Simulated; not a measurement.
The cost of calculations on Si32H

The system is a supercell of composition Si32H. A run at the HSE06 level (33 atoms, 1×1×1 shifted k mesh) took 50 s, on one NVIDIA H100 GPU and 2 threads of an AMD EPYC 7R13 (Zen 3), building on an earlier run.

Cell: 33 atoms, edges of 9.474 Å, angles of 109.5°, 19.84 Å³ per atom. Single points with forces, computed with an electronic-structure code. Settings: a 1×1×1 shifted k mesh; spin-polarised; total moment held. Each one ran with one NVIDIA H100 GPU and 2 threads of an AMD EPYC 7R13 (Zen 3).

Method  Basis        Gap (eV)  Largest force (eV/Å)  Net moment (μB)  Wall time  Notes
LDA     PAW, 420 eV  0.20      0.080                 1.00             15 s
PBE     PAW, 550 eV  0.36      0.016                 1.00             3.9 s
r²SCAN  PAW, 500 eV  0.58      0.086                 1.00             15 s
HSE06   PAW, 420 eV  –         0.065                 –                50 s       started from an earlier run; also populations, field gradients and analysis of states

No ratio to PBE is drawn for r²SCAN or HSE06, since the runs differ in settings. At one k point in this cell, the results of HSE06 may be off.

Times are wall-clock times, each measured once on a shared host, where other jobs can slow it. Other jobs may have used the GPU too. The times of the program are those of a development build of December 2026. With spin, its times can include a search for a lower state. Gaps lie between the cell's highest filled and lowest empty level on the k mesh. The 1×1×1 mesh is coarse, and a denser one would cost more. Results belong to these settings; their convergence is not shown here.
